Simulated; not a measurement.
# How long does CCSD(T) take for Si2PH6?

Si2PH6 (SMILES [SiH3][SiH]=[PH2+]) has 9 atoms, and is taken here with a charge of +1 and with spin multiplicity 1. A run at the CCSD(T)/def2-TZVP level (147 basis functions) took 35 s, on 1 thread of an Intel Xeon at 2.5 GHz (Skylake/Cascade Lake). Every run below took under a minute.

Neighbour distances: Si–P 2.23 Å, Si–Si 2.40 Å, P–H 1.40 Å, Si–H 1.46 to 1.47 Å. Single points, computed with an electronic-structure code. Each one ran with 1 thread of an Intel Xeon at 2.5 GHz (Skylake/Cascade Lake).
- r²SCAN-D4 (def2-SVP, 84 functions; no search from other starts): 3.6 s; energy −923.25048 hartree, HOMO–LUMO gap 2.81 eV
- HF (STO-3G, 33 functions): 0.39 s; energy −911.43229 hartree

No ratio is drawn from the two times, since the runs differ in settings.

Another geometry was used too. Neighbour distances: Si–P 2.17 Å, Si–Si 2.38 Å, P–H 1.42 Å, Si–H 1.48 to 1.49 Å. Single point, run with an electronic-structure code. Settings: def2-TZVP (147 functions). CCSD(T) (15 frozen orbitals) took 35 s on 1 thread of an Intel Xeon at 2.5 GHz (Skylake/Cascade Lake). Result: energy −922.28349 hartree, correlation energy −0.43897 hartree.

The CCSD(T)/def2-TZVP run was launched with `dft run input.yaml --threads 1 --pin off --max-ram 2610MiB --events-out events.jsonl --progress --plain --runs-dir runs`.

Each time is the wall time of a single run on a host shared with other jobs, which makes it rough. The times of the program are those of a development build of December 2026. Unless noted, its times include a search for a lower state from other starts. The results hold for the settings shown, and need not be converged.
